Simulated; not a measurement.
Timings for CH3SSi: PBE, CCSD(T) and more

CH3SSi has 6 atoms, and is taken here as neutral and with spin multiplicity 2. A run at the CCSD(T)/def2-TZVPP level (157 basis functions) finished in 62 s, on 2 threads of an Arm Neoverse V2. Every run below took under five minutes.

Neighbour distances include: Si–S 2.39 Å, C–S 1.79 Å, Si–C 1.81 Å, S–H 1.35 Å. Single points, computed with an electronic-structure code. Settings: def2-TZVPP (157 functions); unrestricted. Each one ran with 2 threads of an Arm Neoverse V2.

Method     Energy (hartree)  Correlation energy (hartree)  Wall time  Notes
PBE-D4     −727.15422        –                             2.7 s
r²SCAN-D4  −727.44267        –                             7.0 s
B3LYP-D4   −727.56501        –                             3.8 s
PBE0-D4    −727.21263        –                             3.9 s
ωB97M-V    −727.45073        –                             13 s
CCSD(T)    −726.50201        −0.49941                      62 s       11 frozen orbitals

No ratio to PBE-D4 is drawn for the higher levels, because of different settings or searches for a lower state.

The CCSD(T) run was launched with:
    dft run in.yaml --threads 2 --pin off --events-out ev --progress --plain --max-ram 4352MiB

Each time is the wall time of a single run on a host shared with other jobs, which makes it rough. The times of the program are those of a development build of December 2026. Unless noted, its times include a search for a lower state from other starts. Results belong to these settings; their convergence is not shown here.
